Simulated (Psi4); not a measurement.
# The cost of calculations on CH4FIn

CH4FIn has 7 atoms, and is taken here with a charge of +1 and with spin multiplicity 2. A run at the B3LYP/def2-SVPD level (107 basis functions) finished in 34 s in Psi4, on 1 thread of an Intel Xeon 6975P-C (Granite Rapids).

Neighbour distances: In–F 1.96 Å, In–C 2.21 Å, In–H 1.72 Å, C–H 1.08 to 1.09 Å. Single points, run with Psi4 1.11. Settings: def2-SVPD (107 functions); unrestricted; core potential. Hardware for each run: 1 thread of an Intel Xeon 6975P-C (Granite Rapids).
- r²SCAN: 56 s; energy −330.02952 hartree
- B3LYP (also forces): 34 s; energy −330.09456 hartree
- PBE0 (also forces): 35 s; energy −329.87444 hartree

No ratio to r²SCAN is drawn for B3LYP or PBE0, since the runs differ in settings.

The B3LYP run was launched with `psi4 input.inp input.out -n 1`.

Each time is the wall time of a single run on a shared host, where other jobs can slow it. The results hold for the settings shown, and need not be converged.
